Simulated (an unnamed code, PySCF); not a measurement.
# How long does PBE0 take for C3H7PSi?

C3H7PSi (SMILES C[SiH2]P1C=C1) has 12 atoms, and is taken here as neutral and with spin multiplicity 1. An NMR calculation at the PBE0/pcSseg-1 level (134 basis functions) took 8.9 s in PySCF, on 1 thread of an Arm Neoverse V2.

Neighbour distances include: Si–P 2.27 Å, C–P 1.85 Å, Si–C 1.90 Å, C–C 1.30 Å. Single points, computed with the unnamed code. Each run used 2 threads of an Intel Xeon Platinum 8488C (Sapphire Rapids).

| Method | Basis | Energy (hartree) | Notes |
| --- | --- | --- | --- |
| r²SCAN-D4 | def2-SVP (113 functions) | −748.89003 | no search from other starts |
| HF | STO-3G (40 functions) | −738.71786 |  |

Another geometry was used too. Neighbour distances include: Si–P 2.26 Å, C–P 1.85 Å, Si–C 1.90 Å, C–C 1.30 Å. NMR calculation with field gradients, computed with PySCF 2.14.0 (with in-house routines). Settings: pcSseg-1 (134 functions); density fitting. PBE0 took 8.9 s on 1 thread of an Arm Neoverse V2. Result: mean C shielding 107.5 ppm, mean H shielding 28.31 ppm, HOMO–LUMO gap 5.73 eV.

The r²SCAN-D4/def2-SVP run was launched with `dft run input.yaml --threads 2 --pin off --max-ram 4350MiB --events-out events.jsonl --progress --plain --runs-dir runs`.

Times are wall-clock times, each measured once on a host shared with other jobs, which makes it rough. The unnamed code was a development build of December 2026. Results belong to these settings; their convergence is not shown here.
